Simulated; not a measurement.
# C5H7OPS at 3 levels of theory: results, times and hardware

C5H7OPS (SMILES C[PH](=O)c1ccsc1) has 15 atoms, and is taken here as neutral and with spin multiplicity 1. A run at the CCSD(T)/def2-SVP level (155 basis functions) needed 45 s, on 4 threads of an Arm Neoverse V1. Every run below took under a minute.

Neighbour distances include: P–O 1.50 Å, C–S 1.72 to 1.73 Å, C–P 1.81 to 1.82 Å, C–C 1.37 to 1.44 Å. Single points, computed with an electronic-structure code. Hardware for each run: 4 threads of an Arm Neoverse V1.
- MP2 (def2-TZVPP, 368 functions; 16 frozen orbitals): 15 s; energy −1008.07011 hartree, correlation energy −1.37797 hartree
- CCSD(T) (def2-SVP, 155 functions; 16 frozen orbitals): 45 s; energy −1007.30795 hartree, correlation energy −1.20619 hartree

No cost ratio is given, since the runs differ in settings.

Another geometry was used too. Neighbour distances include: P–O 1.46 Å, C–S 1.71 to 1.72 Å, C–P 1.80 to 1.83 Å, C–C 1.35 to 1.42 Å. Single point, computed with an electronic-structure code. Settings: def2-SVP (155 functions); no search from other starts. r²SCAN-D4 took 2.5 s on 4 threads of an Arm Neoverse V1. Result: energy −1008.88392 hartree.

The CCSD(T)/def2-SVP run was launched with `dft run input.yaml --threads 4 --pin off --max-ram 7830MiB --events-out events.jsonl --progress --plain --runs-dir runs`.

Each time is the wall time of a single run on a shared host, where other jobs can slow it. The times of the program are those of a development build of December 2026. Unless noted, its times include a search for a lower state from other starts. Results belong to these settings; their convergence is not shown here.
